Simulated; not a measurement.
# The cost of calculations on CH3GaSe

CH3GaSe has 6 atoms, and is taken here as neutral and with spin multiplicity 1. A geometry optimisation at the PBE0-D4/def2-TZVP level (145 basis functions) finished in 2.3 min, on 1 thread of an Arm Neoverse N1. Every run below took under five minutes.

Neighbour distances at the start include: Ga–Se 2.78 Å, C–Se 1.79 Å, Ga–C 1.98 Å, Ga–H 1.57 Å. Geometry optimisations, computed with an electronic-structure code.

| Method | Basis | Energy (hartree) | Dipole (D) | Wall time | Hardware |
| --- | --- | --- | --- | --- | --- |
| PBE-D4 | def2-SVP (93 functions) | −4364.98951 | 1.23 | 31 s | 1 thread, Intel Xeon at 2.5 GHz (Skylake/Cascade Lake) |
| PBE0-D4 | def2-TZVP (145 functions) | −4365.69067 | 1.29 | 2.3 min | 1 thread, Arm Neoverse N1 |

No ratio is drawn from the two times, since the runs differ in hardware and settings.

The PBE0-D4/def2-TZVP run was launched with `dft run input.yaml --threads 1 --pin off --max-ram 2560MiB --backend cpu --events-out ev --progress --plain --runs-dir out`.

Times are wall-clock times, each measured once on a shared host, where other jobs can slow it. The program was a development build of December 2026, and later builds may differ in speed. Unless noted, its times include a search for a lower state from other starts. The results hold for the settings shown, and need not be converged.
